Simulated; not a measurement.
The cost of calculations on GeSiH6I

GeSiH6I has 9 atoms, and is taken here as neutral and with spin multiplicity 2. A run at the CCSD(T)/def2-TZVPP level (224 basis functions) finished in 7.5 s, on one NVIDIA H100 GPU and 4 threads of an AMD EPYC 7R13 (Zen 3). Every run below took under a minute.

Neighbour distances: Si–I 2.72 Å, Ge–Si 2.59 Å, Ge–H 1.53 to 1.54 Å, Si–H 1.48 to 1.51 Å. The geometry comes from a search for a transition state. Single points, run with an electronic-structure code. Settings: unrestricted; core potential.

Method     Basis                       Energy (hartree)  Correlation energy (hartree)  Wall time  Hardware                                            Notes
LDA        def2-TZVPP (224 functions)  −2662.97680       –                             2.2 s      4 threads, AMD EPYC 7R13 (Zen 3)
PBE-D4     def2-TZVPP (224 functions)  −2667.28976       –                             3.7 s      4 threads, AMD EPYC 7R13 (Zen 3)
B97M-V     def2-TZVPP (224 functions)  −2667.29466       –                             12 s       4 threads, AMD EPYC 7R13 (Zen 3)
r²SCAN-D4  def2-TZVPP (224 functions)  −2667.85249       –                             6.5 s      4 threads, AMD EPYC 7R13 (Zen 3)
B3LYP-D4   def2-TZVPP (224 functions)  −2667.95346       –                             4.8 s      4 threads, AMD EPYC 7R13 (Zen 3)
PBE0-D4    def2-TZVPP (224 functions)  −2667.40161       –                             4.9 s      4 threads, AMD EPYC 7R13 (Zen 3)
ωB97M-V    def2-TZVPP (224 functions)  −2667.58697       –                             14 s       4 threads, AMD EPYC 7R13 (Zen 3)
B2PLYP     def2-TZVPP (224 functions)  −2667.09884       –                             7.5 s      4 threads, AMD EPYC 7R13 (Zen 3)                    18 frozen orbitals
MP2        def2-QZVPP (421 functions)  −2665.80656       −1.34653                      3.7 s      1 × NVIDIA H100 + 4 threads, AMD EPYC 7R13 (Zen 3)  18 frozen orbitals
RPA@PBE    def2-TZVPP (224 functions)  −2665.69645       −1.35238                      7.0 s      4 threads, AMD EPYC 7R13 (Zen 3)                    18 frozen orbitals
CCSD(T)    def2-TZVPP (224 functions)  −2665.34380       −0.93662                      7.5 s      1 × NVIDIA H100 + 4 threads, AMD EPYC 7R13 (Zen 3)  18 frozen orbitals

No ratio to PBE-D4/def2-TZVPP is drawn for the higher levels, because of different hardware or settings or searches for a lower state.

Neighbour distances at the start: Si–I 2.34 Å, Ge–Si 2.77 Å, Ge–H 1.52 to 1.55 Å, Si–H 1.44 to 1.57 Å. Geometry optimisation, run with an electronic-structure code. Settings: def2-TZVP (171 functions); unrestricted; core potential. PBE0-D4 took 24 s on one NVIDIA H100 GPU and 4 threads of an AMD EPYC 7R13 (Zen 3). Result: energy −2667.41632 hartree, dipole 1.03 D.

The CCSD(T)/def2-TZVPP run was launched with:
    dft run in.yaml --threads 4 --pin off --events-out ev --progress --plain --max-ram 41984MiB --backend cuda --devices 0, --max-vram 37GiB

Times are wall-clock times, each measured once on a host shared with other jobs, which makes it rough. Other jobs may have used the GPU too. The program was a development build of December 2026, and later builds may differ in speed. Unless noted, its times include a search for a lower state from other starts. Results belong to these settings; their convergence is not shown here.
